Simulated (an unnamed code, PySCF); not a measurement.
What CCSD(T) cost for C4H9FO2S

C4H9FO2S (SMILES CC(F)CS(C)(=O)=O) has 17 atoms, and is taken here as neutral and with spin multiplicity 1. A run at the CCSD(T)/def2-SVP level (161 basis functions) finished in 88 s in the unnamed code, on 4 threads of an Arm Neoverse V1.

Neighbour distances include: S–O 1.44 Å, C–S 1.81 to 1.83 Å, C–F 1.39 Å, C–C 1.51 to 1.52 Å. TDDFT calculations with polarisability, run with PySCF 2.14.0 (with in-house routines). Settings: density fitting. Each one ran with 1 thread of an Arm Neoverse V2.

Method  Basis                      Lowest singlet excitation (eV)  HOMO–LUMO gap (eV)  Notes
revPBE  pcseg-1 (161 functions)    7.16                            7.02                1 singlet
PBE0    def2-SVPD (248 functions)  7.68                            8.72                6 singlets and 2 triplets

Another geometry was used too. Neighbour distances include: S–O 1.47 Å, C–S 1.80 to 1.83 Å, C–F 1.40 Å, C–C 1.52 to 1.53 Å. Single points, run with the unnamed code. Hardware for each run: 4 threads of an Arm Neoverse V1.

Method   Basis                       Energy (hartree)  Correlation energy (hartree)  Wall time  Notes
MP2      def2-TZVPP (385 functions)  −805.16298        −1.61015                      19 s       12 frozen orbitals
CCSD(T)  def2-SVP (161 functions)    −804.24235        −1.36859                      88 s       12 frozen orbitals

No ratio is drawn from the two times, since the runs differ in settings.

Another geometry was used too. Neighbour distances include: S–O 1.44 Å, C–S 1.81 to 1.84 Å, C–F 1.39 Å, C–C 1.52 Å. Single point, computed with the unnamed code. Settings: def2-SVP (161 functions); no search from other starts. r²SCAN-D4 took 2.9 s on 4 threads of an Arm Neoverse V1. Result: energy −805.59366 hartree.

The CCSD(T)/def2-SVP run was launched with:
    dft run input.yaml --threads 4 --pin off --max-ram 7830MiB --events-out events.jsonl --progress --plain --runs-dir runs

Times are wall-clock times, each measured once on a host shared with other jobs, which makes it rough. The unnamed code was a development build of December 2026, and later builds may differ in speed. Unless noted, its times include a search for a lower state from other starts. Results belong to these settings; their convergence is not shown here.
